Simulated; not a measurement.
What PBE and CCSD(T) cost for AlH2SO

AlH2SO has 5 atoms, and is taken here as neutral and with spin multiplicity 2. A run at the CCSD(T)/def2-TZVPP level (143 basis functions) took 49 s, on 2 threads of an Arm Neoverse V2.

Neighbour distances: Al–O 1.67 Å, S–H 1.35 Å, O–H 0.96 Å. No bond of normal length joins AlHO and HS, which come within 2.44 Å. Single points, computed with an electronic-structure code. Settings: def2-TZVPP (143 functions); unrestricted. Each one ran with 2 threads of an Arm Neoverse V2.

Method     Energy (hartree)  Correlation energy (hartree)  Wall time  Notes
PBE-D4     −716.70806        –                             9.5 s
r²SCAN-D4  −716.99678        –                             26 s
B3LYP-D4   −717.14430        –                             10 s
PBE0-D4    −716.75788        –                             11 s
ωB97M-V    −717.03378        –                             41 s
CCSD(T)    −716.05815        −0.51027                      49 s       11 frozen orbitals

No ratio to PBE-D4 is drawn for the higher levels, because of different settings or searches for a lower state.

The CCSD(T) run was launched with:
    dft run in.yaml --threads 2 --pin off --events-out ev --progress --plain --max-ram 4352MiB

Times are wall-clock times, each measured once on a shared host, where other jobs can slow it. The times of the program are those of a development build of December 2026. Unless noted, its times include a search for a lower state from other starts. Results belong to these settings; their convergence is not shown here.
